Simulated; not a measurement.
# The cost of calculations on BGe2H4

BGe2H4 has 7 atoms, and is taken here as neutral and with spin multiplicity 2. A run at the r²SCAN-D4/def2-SVP level (98 basis functions) took 4.8 s, on 2 threads of an Arm Neoverse V2. Every run below took under ten seconds.

Neighbour distances: Ge–Ge 2.32 Å, B–Ge 1.98 Å, B–H 1.18 Å. No bond of normal length joins BGe2H2, H and H, which come within 0.80 Å. Single points, computed with an electronic-structure code. Settings: unrestricted. Each one ran with 2 threads of an Arm Neoverse V2.

| Method | Basis | Energy (hartree) | Wall time | Notes |
| --- | --- | --- | --- | --- |
| r²SCAN-D4 | def2-SVP (98 functions) | −4180.57489 | 4.8 s | no search from other starts |
| HF | STO-3G (45 functions) | −4130.02989 | 2.2 s |  |

No ratio is drawn from the two times, since the runs differ in settings.

The r²SCAN-D4/def2-SVP run was launched with `dft run input.yaml --threads 2 --pin off --max-ram 4350MiB --events-out events.jsonl --progress --plain --runs-dir runs`.

Times are wall-clock times, each measured once on a shared host, where other jobs can slow it. The program was a development build of December 2026, and later builds may differ in speed. Unless noted, its times include a search for a lower state from other starts. The results hold for the settings shown, and need not be converged.
